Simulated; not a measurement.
C4H11OPSi: results and run times by method

C4H11OPSi has 18 atoms, and is taken here as neutral and with spin multiplicity 1. A run at the CCSD(T)/def2-SVP level (161 basis functions) finished in 52 s, on 4 threads of an Arm Neoverse V1. Every run below took under a minute.

Neighbour distances include: Si–P 2.27 Å, Si–O 1.69 Å, Si–C 1.89 to 2.32 Å, C–O 1.47 Å. Single points, computed with an electronic-structure code. Each run used 4 threads of an Arm Neoverse V1.

Method   Basis                       Energy (hartree)  Correlation energy (hartree)  Wall time  Notes
MP2      def2-TZVPP (393 functions)  −863.75637        −1.20389                      16 s       15 frozen orbitals
CCSD(T)  def2-SVP (161 functions)    −863.14851        −1.08583                      52 s       15 frozen orbitals

No ratio is drawn from the two times, since the runs differ in settings.

Another geometry was used too. Neighbour distances include: Si–P 2.23 Å, Si–O 1.65 Å, Si–C 1.90 to 2.32 Å, C–O 1.45 Å. Single point, run with an electronic-structure code. Settings: def2-SVP (161 functions); no search from other starts. r²SCAN-D4 took 3.6 s on 4 threads of an Arm Neoverse V1. Result: energy −864.58212 hartree.

The CCSD(T)/def2-SVP run was launched with:
    dft run input.yaml --threads 4 --pin off --max-ram 7830MiB --events-out events.jsonl --progress --plain --runs-dir runs

Each time is the wall time of a single run on a host shared with other jobs, which makes it rough. The program was a development build of December 2026, and later builds may differ in speed. Unless noted, its times include a search for a lower state from other starts. The results hold for the settings shown, and need not be converged.
